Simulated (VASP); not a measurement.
# What PBE and PBE0 cost for CSb4

The system is a crystal of composition CSb4. A run at the PBE0 level (10 atoms, 2×2×2 k mesh) took 81 min in VASP, with 1 MPI rank on an AMD EPYC (Zen 5).

Cell: 10 atoms, space group C2/c, edges of 5.862, 6.430 and 10.321 Å, angles of 96.7°, 73.5° and 117.1°, 33.20 Å³ per atom. Single points with forces, stress and fields on a grid, computed with VASP 6.6.1. Settings: no spin polarisation.

| Method | Basis | k mesh | Gap (eV) | Pressure (GPa) | Largest force (eV/Å) | Wall time | Hardware | Notes |
| --- | --- | --- | --- | --- | --- | --- | --- | --- |
| PBE | PAW (C, Sb), 600 eV | 5×5×5 | none | 25.3 | 11.683 | 9.8 min | 1 MPI rank, Intel Xeon (Emerald Rapids) |  |
| PBE0 | PAW (C, Sb), 520 eV | 2×2×2 | none | 23.0 | 11.074 | 81 min | 1 MPI rank, AMD EPYC (Zen 5) | PRECFOCK = Fast |

No cost ratio is given, since the runs differ in hardware and settings. The forces show that the atoms are well away from equilibrium. The time of PBE0 includes a first step with PBE, which took 82 s.

Each step of the PBE0 run was launched with `mpirun -np 1 vasp_std > vasp.out`.

Times are wall-clock times, each measured once on a shared host, where other jobs can slow it. The 2×2×2 mesh is coarse, and a denser one would cost more. Results belong to these settings; their convergence is not shown here.
